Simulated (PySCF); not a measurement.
How long does PBE0 take for C2H5O3S?

C2H5O3S (SMILES COCS(=O)[O-]) has 11 atoms, and is taken here with a charge of −1 and with spin multiplicity 1. A TDDFT calculation at the PBE0/def2-SVPD level (176 basis functions) needed 19 s in PySCF, on 1 thread of an Arm Neoverse V2. Every run below took under a minute.

Neighbour distances: S–O 1.49 to 1.50 Å, C–S 1.95 Å, C–O 1.41 to 1.42 Å, C–H 1.09 to 1.10 Å. TDDFT calculations with polarisability, computed with PySCF 2.14.0 (with in-house routines). Settings: density fitting. Each run used 1 thread of an Arm Neoverse V2.

Method  Basis                         Lowest singlet excitation (eV)  HOMO–LUMO gap (eV)  Wall time  Notes
PW91    aug-pcSseg-1 (208 functions)  1.89                            1.88                28 s       1 singlet and 2 triplets
PBE0    def2-SVPD (176 functions)     4.04                            4.89                19 s       6 singlets and 2 triplets

No ratio is drawn from the two times, since the runs differ in settings.

Each time is the wall time of a single run on a host shared with other jobs, which makes it rough. The results hold for the settings shown, and need not be converged.
